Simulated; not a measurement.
# In2Ga2P4: results and run times by method

In2Ga2P4 has 8 atoms, and is taken here with a charge of −1 and with spin multiplicity 2. A run at the PBE0-D4/def2-SVP level (188 basis functions) needed 21 s, on 4 threads of an Arm Neoverse V1, building on an earlier run.

Neighbour distances: In–Ga 2.92 Å, In–P 2.77 to 2.98 Å, Ga–P 2.54 to 2.72 Å, P–P 2.20 to 2.29 Å. Single points, run with an electronic-structure code. Settings: def2-SVP (188 functions); unrestricted; no search from other starts; core potential; started from an earlier run. Each one ran with 4 threads of an Arm Neoverse V1.

| Method | Energy (hartree) | Wall time |
| --- | --- | --- |
| PBE-D4 | −5593.55971 | 11 s |
| PBE0-D4 | −5593.71994 | 21 s |

No cost ratio is given, because of a start from an earlier run.

The PBE0-D4 run was launched with `dft run in.yaml --threads 4 --pin off --events-out ev --progress --plain --max-ram 4787MiB`.

Each time is the wall time of a single run on a shared host, where other jobs can slow it. The times of the program are those of a development build of December 2026. Results belong to these settings; their convergence is not shown here.
